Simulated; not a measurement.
# TaS3 at 4 levels of theory: results, times and hardware

TaS3 has 4 atoms, and is taken here as neutral and with spin multiplicity 2. A run at the CCSD(T)/def2-SVPD level (116 basis functions) finished in 36 s, on 4 threads of an Arm Neoverse V1. Every run below took under a minute.

Neighbour distances: Ta–S 2.24 Å. Single points, run with an electronic-structure code. Settings: def2-TZVPD (181 functions); unrestricted; no search from other starts; core potential; started from an earlier run. Each one ran with 4 threads of an Arm Neoverse V1.
- PBE-D4: 3.6 s; energy −1251.27549 hartree
- r²SCAN-D4: 9.5 s; energy −1251.68633 hartree
- PBE0-D4: 6.5 s; energy −1251.30087 hartree

No ratio to PBE-D4 is drawn for r²SCAN-D4 or PBE0-D4, because of a start from an earlier run.

Another geometry was used too. Neighbour distances: Ta–S 2.17 to 2.29 Å. The geometry need not be a minimum. Single point, computed with an electronic-structure code. Settings: def2-SVPD (116 functions); unrestricted; no search from other starts; core potential. CCSD(T) (15 frozen orbitals) took 36 s on 4 threads of an Arm Neoverse V1. Result: energy −1249.42452 hartree, correlation energy −0.74081 hartree.

⟨S²⟩ of the unrestricted determinant reaches 0.92, against 0.75 for a pure spin state.

The CCSD(T)/def2-SVPD run was launched with `dft run in.yaml --threads 4 --pin off --events-out ev --progress --plain --max-ram 3916MiB`.

Each time is the wall time of a single run on a shared host, where other jobs can slow it. The times of the program are those of a development build of December 2026. The results hold for the settings shown, and need not be converged.
